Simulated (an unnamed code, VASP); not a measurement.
# Timings for TiPd: PBE, B3LYP and more

The system is a crystal of composition TiPd. A relaxation of cell and atoms at the B3LYP level (2 atoms, 4×4×4 k mesh) finished in 16 s in the unnamed code, on 2 threads of an Intel Xeon 6975P-C (Granite Rapids).

Starting cell: 2 atoms, space group Pm-3m, edges of 3.180 Å, angles of 90°, 16.08 Å³ per atom. Relaxations of cell and atoms, run with the unnamed code. Settings: no spin polarisation.

| Method | Basis | k mesh | Relaxed volume (Å³/atom) | Gap (eV) | Wall time | Hardware |
| --- | --- | --- | --- | --- | --- | --- |
| BLYP | PAW, 420 eV | 8×8×8 | 16.71 | none | 1.3 s | 2 threads, AMD EPYC 9R45 (Zen 5) |
| revPBE | PAW, 420 eV | 8×8×8 | 16.33 | none | 1.3 s | 2 threads, AMD EPYC 9R45 (Zen 5) |
| r²SCAN | PAW (an earlier set), 500 eV | 10×10×10 | 15.74 | none | 11 s | 2 threads, Arm Neoverse V2 |
| HF | PAW, 420 eV | 4×4×4 | 16.45 | none | 30 s | 2 threads, AMD EPYC 9R45 (Zen 5) |
| B3LYP | PAW, 420 eV | 4×4×4 | 16.18 | none | 16 s | 2 threads, Intel Xeon 6975P-C (Granite Rapids) |
| HSE06 | PAW, 420 eV | 4×4×4 | 15.63 | none | 30 s | 2 threads, AMD EPYC 7R43 (Zen 3) |
| PBE0 | PAW, 420 eV | 4×4×4 | 15.61 | none | 29 s | 2 threads, Intel Xeon Platinum 8488C (Sapphire Rapids) |

No ratio to BLYP is drawn for the higher levels, since the runs differ in hardware and settings.

The cell is the same as at the start above. Single points, computed with VASP 6.6.1. Settings: no spin polarisation.

| Method | Basis | k mesh | Gap (eV) | Pressure (GPa) | Hardware | Notes |
| --- | --- | --- | --- | --- | --- | --- |
| PBE | PAW (Pd, Ti_sv), 520 eV | 6×6×6 | none | −1.0 | 1 MPI rank, Intel Xeon 6975P-C (Granite Rapids) | also fields on a grid |
| r²SCAN | PAW (Pd, Ti_sv), 550 eV | 16×16×16 | none | −3.1 | 1 MPI rank, Intel Xeon Platinum 8375C (Ice Lake) | also fields on a grid |
| PBE0 | PAW (Pd, Ti_sv), 400 eV | 6×6×6 | none | −4.7 | 1 MPI rank, Intel Xeon Platinum 8375C (Ice Lake) |  |

The cell is the same as above. Single points with forces and stress, computed with the unnamed code. Settings: no spin polarisation.

| Method | Basis | k mesh | Gap (eV) | Pressure (GPa) | Wall time | Hardware |
| --- | --- | --- | --- | --- | --- | --- |
| PBE | all-electron LAPW | 4×4×4 | none | −0.8 | 2.5 s | 1 thread, Arm Neoverse V2 |
| PBE0 | PAW, 420 eV | 6×6×6 | none | −4.0 | 39 s | 1 × NVIDIA H100 + 2 threads, AMD EPYC 7R13 (Zen 3) |

No cost ratio is given, since the runs differ in hardware and settings.

The B3LYP run was launched with `dft run input.yaml --threads 2 --pin off --max-ram 5632MiB --backend cpu --events-out ev --progress --plain --runs-dir out`.

Times are wall-clock times, each measured once on a host shared with other jobs, which makes it rough. Other jobs may have used the GPU too. The unnamed code was a development build of December 2026, and later builds may differ in speed. The 4×4×4 mesh is coarse, and a denser one would cost more. Results belong to these settings; their convergence is not shown here.
